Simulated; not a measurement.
# The cost of calculations on CuGaSe2

The system is a crystal of composition CuGaSe2. A run at the HSE06 level (8 atoms, 4×2×4 k mesh) needed 85 s, on one NVIDIA H100 GPU and 2 threads of an AMD EPYC 7R13 (Zen 3).

Cell: 8 atoms, space group Pmn2_1, edges of 3.994, 7.908 and 5.590 Å, angles of 90°, 22.07 Å³ per atom. Single points with forces and stress, computed with an electronic-structure code. Settings: no spin polarisation.
- PBE (plane waves to 420 eV with PAW; 6×4×6 mesh; also bands on a path and fields on a grid): 66 s on 2 threads of an AMD EPYC 7R13 (Zen 3); no gap, pressure 2.5 GPa, largest force 0.233 eV/Å
- r²SCAN (plane waves to 500 eV with PAW; 6×4×4 mesh): 49 s on 2 threads of an Arm Neoverse V2; no gap, pressure 0.0 GPa, largest force 0.003 eV/Å
- HSE06 (plane waves to 420 eV with PAW; 4×2×4 mesh; also bands on a path and fields on a grid): 85 s on one NVIDIA H100 GPU and 2 threads of an AMD EPYC 7R13 (Zen 3); gap 0.20 eV, pressure 0.8 GPa, largest force 0.315 eV/Å

No ratio to PBE is drawn for r²SCAN or HSE06, since the runs differ in hardware and settings.

Starting cell: 8 atoms, space group Pmn2_1, edges of 3.967, 6.759 and 6.473 Å, angles of 90°, 21.69 Å³ per atom. Relaxation of cell and atoms, computed with an electronic-structure code. Settings: plane waves to 500 eV with PAW; a 6×4×4 k mesh; no spin polarisation. r²SCAN+rVV10 took 2.3 min on 4 threads of an Arm Neoverse V1. Result: relaxed volume 21.77 Å³/atom, no gap.

The r²SCAN+rVV10 run was launched with `dft run input.yaml --threads 4 --pin off --max-ram 4608MiB --backend cpu --events-out ev --progress --plain --runs-dir out`.

Times are wall-clock times, each measured once on a host shared with other jobs, which makes it rough. Other jobs may have used the GPU too. The program was a development build of December 2026, and later builds may differ in speed. Gaps are read on the k mesh, which can miss the band edges. The results hold for the settings shown, and need not be converged.
